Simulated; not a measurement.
C6H15FGeO3: results and run times by method

C6H15FGeO3 has 26 atoms, and is taken here as neutral and with spin multiplicity 1. A run at the CCSD(T)/def2-TZVP level (429 basis functions) took 45 s, on one NVIDIA H100 GPU and 4 threads of an AMD EPYC 7R13 (Zen 3). Every run below took under a minute.

Neighbour distances include: Ge–F 1.74 Å, Ge–O 1.74 Å, C–O 1.42 Å, C–C 1.51 Å. Single points, run with an electronic-structure code. Each one ran with one NVIDIA H100 GPU and 4 threads of an AMD EPYC 7R13 (Zen 3).

Method     Basis                      Energy (hartree)  Dipole (D)  Wall time  Notes
LDA        def2-TZVPP                 −2632.88739       0.38        2.6 s      also forces
PBE-D4     def2-TZVPP                 −2639.56328       0.39        2.5 s      also forces
B97M-V     def2-TZVPP                 −2640.04392       0.41        5.8 s      also forces
r²SCAN-D4  def2-TZVPP                 −2640.22907       0.41        3.4 s      also forces
B3LYP-D4   def2-TZVPP                 −2640.61970       0.37        2.9 s      also forces
PBE0-D4    def2-TZVPP                 −2639.65471       0.39        3.6 s      also forces
ωB97M-V    def2-TZVPP                 −2640.19242       0.35        5.3 s      also forces
PBE-QIDH   def2-TZVPP                 −2639.24476       –           4.2 s
MP2        def2-TZVPP                 −2637.93599       –           2.4 s
CCSD(T)    def2-TZVP (429 functions)  −2638.04667       –           45 s

No ratio to PBE-D4/def2-TZVPP is drawn for the higher levels, because of different settings or a GPU on a shared host.

Times are wall-clock times, each measured once on a shared host, where other jobs can slow it. Other jobs may have used the GPU too. The times of the program are those of a development build of December 2026. Unless noted, its times include a search for a lower state from other starts. Results belong to these settings; their convergence is not shown here.
